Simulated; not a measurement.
# The cost of calculations on C2H2FGaMg

C2H2FGaMg has 7 atoms, and is taken here as neutral and with spin multiplicity 1. A run at the r²SCAN-D4/def2-SVP level (102 basis functions) finished in 1.9 s, on 2 threads of an Arm Neoverse V2.

Neighbour distances: Mg–Ga 2.70 Å, Ga–F 1.91 Å, C–C 1.20 Å, C–H 1.05 to 1.08 Å. No bond of normal length joins C2H2 and MgGaF, which come within 2.26 Å. Single points, run with an electronic-structure code. Each one ran with 2 threads of an Arm Neoverse V2.

| Method | Basis | Energy (hartree) | Wall time | Notes |
| --- | --- | --- | --- | --- |
| r²SCAN-D4 | def2-SVP (102 functions) | −2301.54307 | 1.9 s | no search from other starts |
| HF | STO-3G (44 functions) | −2271.76140 | 0.99 s |  |

No ratio is drawn from the two times, since the runs differ in settings.

The r²SCAN-D4/def2-SVP run was launched with `dft run input.yaml --threads 2 --pin off --max-ram 4350MiB --events-out events.jsonl --progress --plain --runs-dir runs`.

Each time is the wall time of a single run on a host shared with other jobs, which makes it rough. The program was a development build of December 2026, and later builds may differ in speed. Unless noted, its times include a search for a lower state from other starts. Results belong to these settings; their convergence is not shown here.
